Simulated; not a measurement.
# C2H4GaO: results and run times by method

C2H4GaO (SMILES [CH2]C[O][Ga]) has 8 atoms, and is taken here as neutral and with spin multiplicity 2. A run at the CCSD(T)/def2-SVP level (94 basis functions) finished in 56 s, on 2 threads of an Intel Xeon at 2.5 GHz (Skylake/Cascade Lake). Every run below took under a minute.

Neighbour distances: Ga–O 1.80 Å, C–O 1.39 Å, C–C 1.48 Å, C–H 1.09 to 1.12 Å. Single points, run with an electronic-structure code. Settings: unrestricted. Each one ran with 2 threads of an Intel Xeon at 2.5 GHz (Skylake/Cascade Lake).

| Method | Basis | Energy (hartree) | Correlation energy (hartree) | Wall time | Notes |
| --- | --- | --- | --- | --- | --- |
| MP2 | def2-TZVPP (197 functions) | −2076.96443 | −0.74946 | 56 s | 12 frozen orbitals |
| CCSD(T) | def2-SVP (94 functions) | −2076.46526 | −0.67735 | 56 s | 12 frozen orbitals |

No ratio is drawn from the two times, since the runs differ in settings.

Another geometry was used too. Neighbour distances: Ga–O 1.74 Å, C–O 1.43 Å, C–C 1.47 Å, C–H 1.07 to 1.10 Å. Single point, computed with an electronic-structure code. Settings: def2-SVP (94 functions); unrestricted; no search from other starts. r²SCAN-D4 took 5.7 s on 2 threads of an Intel Xeon at 2.5 GHz (Skylake/Cascade Lake). Result: energy −2078.19690 hartree.

The CCSD(T)/def2-SVP run was launched with `dft run input.yaml --threads 2 --pin off --max-ram 4350MiB --events-out events.jsonl --progress --plain --runs-dir runs`.

Each time is the wall time of a single run on a shared host, where other jobs can slow it. The times of the program are those of a development build of December 2026. Unless noted, its times include a search for a lower state from other starts. Results belong to these settings; their convergence is not shown here.
